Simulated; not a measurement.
# How long does PBE0 take for Li7?

Li7 has 7 atoms, and is taken here as neutral and with spin multiplicity 2. A run at the PBE0/def2-TZVP level (98 basis functions) finished in 3.5 s, on 4 threads of an Arm Neoverse V1. Every run below took under ten seconds.

Neighbour distances: Li–Li 2.56 to 3.03 Å. Single points, computed with an electronic-structure code. Settings: def2-TZVP (98 functions); unrestricted. Hardware for each run: 4 threads of an Arm Neoverse V1.

| Method | Energy (hartree) | Wall time | Notes |
| --- | --- | --- | --- |
| PBE | −52.46066 | 1.3 s | no search from other starts; started from an earlier run |
| r²SCAN | −52.57666 | 5.5 s | no search from other starts; started from an earlier run |
| PBE0 | −52.48783 | 3.5 s |  |

No ratio to PBE is drawn for r²SCAN or PBE0, because of different settings or a start from an earlier run.

The PBE0 run was launched with `dft run in.yaml --threads 4 --pin off --events-out ev --progress --plain --max-ram 3916MiB`.

Times are wall-clock times, each measured once on a shared host, where other jobs can slow it. The times of the program are those of a development build of December 2026. Unless noted, its times include a search for a lower state from other starts. Results belong to these settings; their convergence is not shown here.
